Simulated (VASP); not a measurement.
# The cost of calculations on LiPmO3

The system is a crystal of composition LiPmO3. A run at the r²SCAN level (5 atoms, 8×8×8 k mesh) finished in 19 min in VASP, with 1 MPI rank on an Intel Xeon Platinum 8375C (Ice Lake).

Cell: 5 atoms, space group Pm-3m, edges of 3.746 Å, angles of 90°, 10.51 Å³ per atom. Single points with populations, computed with VASP 6.6.1. Settings: spin-polarised.

| Method | Basis | k mesh | Gap (eV) | Pressure (GPa) | Net moment (μB) | Wall time | Hardware | Notes |
| --- | --- | --- | --- | --- | --- | --- | --- | --- |
| PBE | PAW (Li_sv, O, Pm), 750 eV | 7×7×7 | none | −7.1 | 0.18 | 4.5 min | 1 MPI rank, Intel Xeon Platinum 8488C (Sapphire Rapids) |  |
| r²SCAN | PAW (Li_sv, O, Pm), 830 eV | 8×8×8 | none | −3.3 | 5.91 | 19 min | 1 MPI rank, Intel Xeon Platinum 8375C (Ice Lake) | also fields on a grid |

No ratio is drawn from the two times, since the runs differ in hardware and settings. The time of r²SCAN includes a first step with PBE, which took 5.5 min.

Each step of the r²SCAN run was launched with `mpirun -np 1 vasp_std > vasp.out`.

Times are wall-clock times, each measured once on a shared host, where other jobs can slow it. Some runs may not have reached the lowest state. Results belong to these settings; their convergence is not shown here.
